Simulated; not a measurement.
What r²SCAN and CCSD(T) cost for Si4PH11O

Si4PH11O (SMILES [SiH3]O[SiH2][SiH2]P[SiH3]) has 17 atoms, and is taken here as neutral and with spin multiplicity 1. A run at the CCSD(T)/def2-SVP level (159 basis functions) needed 26 s, on 4 threads of an Arm Neoverse V1. Every run below took under a minute.

Neighbour distances include: Si–P 2.27 to 2.28 Å, Si–Si 2.36 Å, Si–O 1.66 to 1.67 Å, P–H 1.43 Å. Single points, computed with an electronic-structure code. Hardware for each run: 4 threads of an Arm Neoverse V1.

Method   Basis                       Energy (hartree)  Correlation energy (hartree)  Wall time  Notes
MP2      def2-TZVPP (395 functions)  −1578.81646       −0.89626                      14 s       26 frozen orbitals
CCSD(T)  def2-SVP (159 functions)    −1578.11336       −0.82753                      26 s       26 frozen orbitals

No cost ratio is given, since the runs differ in settings.

Another geometry was used too. Neighbour distances include: Si–P 2.23 to 2.24 Å, Si–Si 2.32 Å, Si–O 1.62 Å, P–H 1.38 Å. Single point, run with an electronic-structure code. Settings: def2-SVP (159 functions); no search from other starts. r²SCAN-D4 took 2.7 s on 4 threads of an Arm Neoverse V1. Result: energy −1580.52474 hartree.

The CCSD(T)/def2-SVP run was launched with:
    dft run input.yaml --threads 4 --pin off --max-ram 7830MiB --events-out events.jsonl --progress --plain --runs-dir runs

Each time is the wall time of a single run on a host shared with other jobs, which makes it rough. The times of the program are those of a development build of December 2026. Unless noted, its times include a search for a lower state from other starts. The results hold for the settings shown, and need not be converged.
